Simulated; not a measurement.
What PBE and CCSD(T) cost for CH3AlSe

CH3AlSe has 6 atoms, and is taken here as neutral and with spin multiplicity 1. A run at the CCSD(T)/def2-TZVPP level (163 basis functions) took 43 s, on 2 threads of an Arm Neoverse V1. Every run below took under a minute.

Neighbour distances include: Al–Se 2.55 Å, C–Se 1.78 Å, Al–C 1.96 Å, Al–H 1.58 Å. Single points, computed with an electronic-structure code. Settings: def2-TZVPP (163 functions). Hardware for each run: 2 threads of an Arm Neoverse V1.

Method     Energy (hartree)  Correlation energy (hartree)  HOMO–LUMO gap (eV)  Wall time  Notes
PBE-D4     −2683.32076       –                             –                   2.1 s
r²SCAN-D4  −2683.80646       –                             –                   4.4 s
B3LYP-D4   −2683.93860       –                             –                   3.3 s
PBE0-D4    −2683.42160       –                             3.93                3.1 s
ωB97M-V    −2683.69427       –                             –                   11 s
CCSD(T)    −2681.91283       −0.56002                      –                   43 s       15 frozen orbitals

On like hardware and at like settings, r²SCAN-D4 took about 2.1 times as long as PBE-D4, ωB97M-V about 5.0 times and CCSD(T) about 20 times.

The CCSD(T) run was launched with:
    dft run in.yaml --threads 2 --pin off --events-out ev --progress --plain --max-ram 4352MiB

Times are wall-clock times, each measured once on a shared host, where other jobs can slow it. The times of the program are those of a development build of December 2026. Unless noted, its times include a search for a lower state from other starts. Results belong to these settings; their convergence is not shown here.
